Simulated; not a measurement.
# Timings for Cs5: PBE, PBE0 and more

Cs5 has 5 atoms, and is taken here with a charge of +1 and with spin multiplicity 3, which need not be its ground state. A run at the PBE0/def2-TZVP level (145 basis functions) finished in 20 s, on 4 threads of an Arm Neoverse V1. Every run below took under a minute.

Neighbour distances: Cs–Cs 5.06 to 5.73 Å. Single points, computed with an electronic-structure code. Settings: def2-TZVP (145 functions); unrestricted; no search from other starts; core potential. Hardware for each run: 4 threads of an Arm Neoverse V1.

| Method | Energy (hartree) | Wall time | Notes |
| --- | --- | --- | --- |
| PBE | −100.68071 | 12 s | started from an earlier run |
| r²SCAN | −100.68461 | 51 s | started from an earlier run |
| PBE0 | −100.64260 | 20 s |  |

No ratio to PBE is drawn for r²SCAN or PBE0, because of different settings or a start from an earlier run.

The PBE0 run was launched with `dft run in.yaml --threads 4 --pin off --events-out ev --progress --plain --max-ram 3916MiB`.

Times are wall-clock times, each measured once on a shared host, where other jobs can slow it. The program was a development build of December 2026, and later builds may differ in speed. Results belong to these settings; their convergence is not shown here.
